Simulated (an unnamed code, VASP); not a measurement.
# The cost of calculations on Ba3AsN

The system is a crystal of composition Ba3AsN. A run at the HSE06 level (5 atoms, 2×2×2 k mesh) took 18 s in the unnamed code, on 4 threads of an Arm Neoverse N1.

Cell: 5 atoms, space group Pm-3m, edges of 5.415 Å, angles of 90°, 31.76 Å³ per atom. Single points with forces and stress, computed with the unnamed code. Settings: no spin polarisation.
- PBE (plane waves to 420 eV with PAW; 6×6×6 mesh; also bands on a path): 5.6 s on 2 threads of an Arm Neoverse V1; no gap, pressure 0.4 GPa
- r²SCAN (plane waves to 500 eV with PAW; 4×4×4 mesh): 5.5 s on 2 threads of an Arm Neoverse V1; gap 0.22 eV, pressure 0.0 GPa
- HSE06 (plane waves to 420 eV with PAW; 2×2×2 mesh): 18 s on 4 threads of an Arm Neoverse N1; gap 0.62 eV, pressure 0.7 GPa

No ratio to PBE is drawn for r²SCAN or HSE06, since the runs differ in hardware or settings.

Starting cell: 5 atoms, space group Pm-3m, edges of 5.343 Å, angles of 90°, 30.51 Å³ per atom. Relaxation of cell and atoms, run with VASP 6.6.1. Settings: plane waves to 660 eV with PAW (As, Ba_sv, N); a 4×4×4 k mesh; no spin polarisation; r²SCAN+rVV10. Result: relaxed volume 32.16 Å³/atom, gap 0.05 eV.

r²SCAN+rVV10 includes a first relaxation with PBE.

The HSE06 run was launched with `dft run input.yaml --threads 4 --pin off --max-ram 4608MiB --backend cpu --events-out ev --progress --plain --runs-dir out`.

Each time is the wall time of a single run on a host shared with other jobs, which makes it rough. The times of the unnamed code are those of a development build of December 2026. Gaps are read on the k mesh, which can miss the band edges. The results hold for the settings shown, and need not be converged.
